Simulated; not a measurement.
# YZnSn: results and run times by method

The system is a crystal of composition YZnSn. A run at the r²SCAN level (12 atoms, 9×9×2 k mesh) needed 75 s, on 1 thread of an Intel Xeon 6975P-C (Granite Rapids). Every run below took under five minutes.

Cell: 12 atoms, space group P6_3/mmc, edges of 4.453, 4.453 and 16.182 Å, angles of 90°, 90° and 120°, 23.16 Å³ per atom. Single points with forces and stress, run with an electronic-structure code. Settings: no spin polarisation.

| Method | Basis | k mesh | Gap (eV) | Pressure (GPa) | Largest force (eV/Å) | Wall time | Hardware | Notes |
| --- | --- | --- | --- | --- | --- | --- | --- | --- |
| PBE | PAW, 420 eV | 6×6×1 | none | 1.0 | 0.047 | 10 s | 1 thread, Arm Neoverse V1 |  |
| r²SCAN | PAW, 500 eV | 9×9×2 | none | 0.0 | 0.028 | 75 s | 1 thread, Intel Xeon 6975P-C (Granite Rapids) | also populations and field gradients |

No ratio is drawn from the two times, since the runs differ in hardware and settings.

The r²SCAN run was launched with `dft run input.yaml --threads 1 --pin off --max-ram 2560MiB --backend cpu --events-out ev --progress --plain --runs-dir out`.

Each time is the wall time of a single run on a shared host, where other jobs can slow it. The times of the program are those of a development build of December 2026. The results hold for the settings shown, and need not be converged.
